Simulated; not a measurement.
# What PBE and HSE06 cost for Zn48HO48

The system is a supercell of composition Zn48HO48 with a charge of +1 per cell. A run at the HSE06 level (97 atoms, 1×1×1 k mesh) finished in 18 s, on one NVIDIA H100 GPU and 4 threads of an AMD EPYC 7R13 (Zen 3). Every run below took under five minutes.

Cell: 97 atoms, edges of 11.362, 11.362 and 10.588 Å, angles of 90°, 90° and 120°, 12.20 Å³ per atom. Single points with forces, run with an electronic-structure code. Settings: no spin polarisation. Hardware for each run: one NVIDIA H100 GPU and 4 threads of an AMD EPYC 7R13 (Zen 3).
- PBE (plane waves to 420 eV with PAW (an earlier set); 1×1×1 shifted mesh): 3.8 s; gap 2.05 eV, largest force 0.030 eV/Å
- r²SCAN (plane waves to 500 eV with PAW (an earlier set); 1×1×1 mesh): 5.3 s; gap 1.14 eV, largest force 0.419 eV/Å
- HSE06 (plane waves to 420 eV with PAW (an earlier set); 1×1×1 mesh): 18 s; gap 2.43 eV, largest force 0.617 eV/Å

No ratio to PBE is drawn for r²SCAN or HSE06, since the runs differ in settings.

Another structure of this composition, at the start: 97 atoms, edges of 9.690, 11.189 and 10.429 Å, angles of 90°, 11.66 Å³ per atom. Relaxation of the atoms, run with an electronic-structure code. Further output: populations and analysis of states. Settings: plane waves to 420 eV with PAW; a 1×1×1 shifted k mesh; no spin polarisation; symmetry off. HSE06 took 93 s on one NVIDIA GB300 GPU and 8 threads of an Arm Neoverse V2. Result: gap 3.45 eV.

The HSE06 (relaxation) run was launched with `dft run in.yaml --threads 8 --pin off --max-ram 118750MiB --runs-dir r --events-out ev --progress --plain --backend cuda --devices 0,`.

Times are wall-clock times, each measured once on a host shared with other jobs, which makes it rough. Other jobs may have used the GPU too. The program was a development build of December 2026, and later builds may differ in speed. Gaps lie between the cell's highest filled and lowest empty level on the k mesh. Results belong to these settings; their convergence is not shown here.
